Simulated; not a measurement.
# Timings for WNH2O3: PBE, CCSD(T) and more

WNH2O3 has 7 atoms, and is taken here with a charge of −1 and with spin multiplicity 1. A run at the CCSD(T)/def2-SVPD level (140 basis functions) finished in 31 s, on 4 threads of an Arm Neoverse V2, building on an earlier run. Every run below took under a minute.

Neighbour distances: W–O 1.77 to 1.78 Å, W–N 2.02 Å, N–H 1.02 Å. Single points, computed with an electronic-structure code. Settings: no search from other starts; core potential; started from an earlier run. Hardware for each run: 4 threads of an Arm Neoverse V2.

| Method | Basis | Energy (hartree) | Correlation energy (hartree) | HOMO–LUMO gap (eV) | Wall time | Notes |
| --- | --- | --- | --- | --- | --- | --- |
| BLYP-D4 | def2-TZVPD (218 functions) | −349.11530 | – | 3.96 | 2.4 s |  |
| PBE-D4 | def2-TZVPD (218 functions) | −348.90233 | – | 4.07 | 1.8 s |  |
| r²SCAN-D4 | def2-TZVPD (218 functions) | −349.03846 | – | 4.94 | 3.6 s |  |
| HF | def2-TZVPD (218 functions) | −346.89968 | – | 11.09 | 1.3 s |  |
| HSE06-D4 | def2-TZVPD (218 functions) | −348.79453 | – | 5.43 | 2.7 s |  |
| PBE0-D4 | def2-TZVPD (218 functions) | −348.80761 | – | 6.14 | 2.5 s |  |
| ωB97M-V | def2-TZVPD (218 functions) | −348.94194 | – | 9.12 | 8.5 s |  |
| MP2 | def2-TZVPD (218 functions) | −348.32028 | −1.42060 | – | 2.7 s | 4 frozen orbitals |
| RPA@PBE | def2-TZVPD (218 functions) | −348.80589 | −1.99900 | – | 5.5 s | 4 frozen orbitals |
| CCSD(T) | def2-SVPD (140 functions) | −347.75542 | −1.21257 | – | 31 s | 4 frozen orbitals |

No ratio to PBE-D4/def2-TZVPD is drawn for the higher levels, because of different settings or a start from an earlier run.

The CCSD(T)/def2-SVPD run was launched with `dft run in.yaml --threads 4 --pin off --events-out ev --progress --plain --max-ram 3916MiB`.

Each time is the wall time of a single run on a host shared with other jobs, which makes it rough. The times of the program are those of a development build of December 2026. Results belong to these settings; their convergence is not shown here.
